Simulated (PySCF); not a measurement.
# How long does B3LYP take for C2H8O2SeSi2?

C2H8O2SeSi2 (SMILES CC(=O)O[SiH2][SiH2][SeH]) has 15 atoms, and is taken here as neutral and with spin multiplicity 1. A run at the B3LYP/def2-SVP level (164 basis functions) finished in 11 s in PySCF, on 1 thread of an Arm Neoverse V1.

Neighbour distances include: Si–Se 2.29 Å, Si–Si 2.32 Å, Si–O 1.68 Å, C–O 1.21 to 1.31 Å. Single point, computed with PySCF 2.14.0 (with in-house routines). Settings: def2-SVP (164 functions); density fitting; continuum solvent, cyclohexane. B3LYP took 11 s on 1 thread of an Arm Neoverse V1. Result: energy −3211.51051 hartree, HOMO–LUMO gap 5.83 eV, dipole 3.46 D.

The geometry is the same as above. NMR calculation, run with PySCF 2.14.0 (with in-house routines). Settings: pcSseg-1 (197 functions); density fitting; continuum solvent, cyclohexane. KT3 took 22 s on 1 thread of an Arm Neoverse V1. Result: mean C shielding 90.3 ppm, mean H shielding 28.44 ppm, HOMO–LUMO gap 4.25 eV.

Each time is the wall time of a single run on a host shared with other jobs, which makes it rough. The results hold for the settings shown, and need not be converged.
